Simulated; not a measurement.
# How long does HSE06 take for MgAl35N36H?

The system is a supercell of composition MgAl35N36H with a charge of −1 per cell. A run at the HSE06 level (73 atoms, 1×1×1 shifted k mesh) took 3.2 min, on 8 threads of an Arm Neoverse V2, building on an earlier run. Every run below took under five minutes.

Cell: 73 atoms, edges of 9.389, 9.389 and 10.035 Å, angles of 90°, 90° and 120°, 10.49 Å³ per atom. Single points with forces, run with an electronic-structure code. Settings: spin-polarised; total moment held. Each run used 8 threads of an Arm Neoverse V2.

| Method | Basis | k mesh | Gap (eV) | Largest force (eV/Å) | Net moment (μB) | Wall time | Notes |
| --- | --- | --- | --- | --- | --- | --- | --- |
| PBE | PAW (an earlier set), 420 eV | 2×2×2 shifted | 1.06 | 0.100 | 1.00 | 57 s | started from an earlier run; also populations, field gradients and analysis of states |
| r²SCAN | PAW (an earlier set), 500 eV | 1×1×1 shifted | 1.82 | 0.119 | 1.00 | 30 s |  |
| HSE06 | PAW (an earlier set), 420 eV | 1×1×1 shifted | 2.53 | 0.200 | 1.00 | 3.2 min | started from an earlier run; also populations, field gradients and analysis of states |

No ratio to PBE is drawn for r²SCAN or HSE06, since the runs differ in settings.

The HSE06 run was launched with `dft run input.yaml --threads 8 --pin off --max-ram 19783MiB --backend cpu --events-out ev --progress --plain --runs-dir out`.

Times are wall-clock times, each measured once on a host shared with other jobs, which makes it rough. The times of the program are those of a development build of December 2026. With spin, its times can include a search for a lower state. Gaps lie between the cell's highest filled and lowest empty level on the k mesh. The 1×1×1 mesh is coarse, and a denser one would cost more. The results hold for the settings shown, and need not be converged.
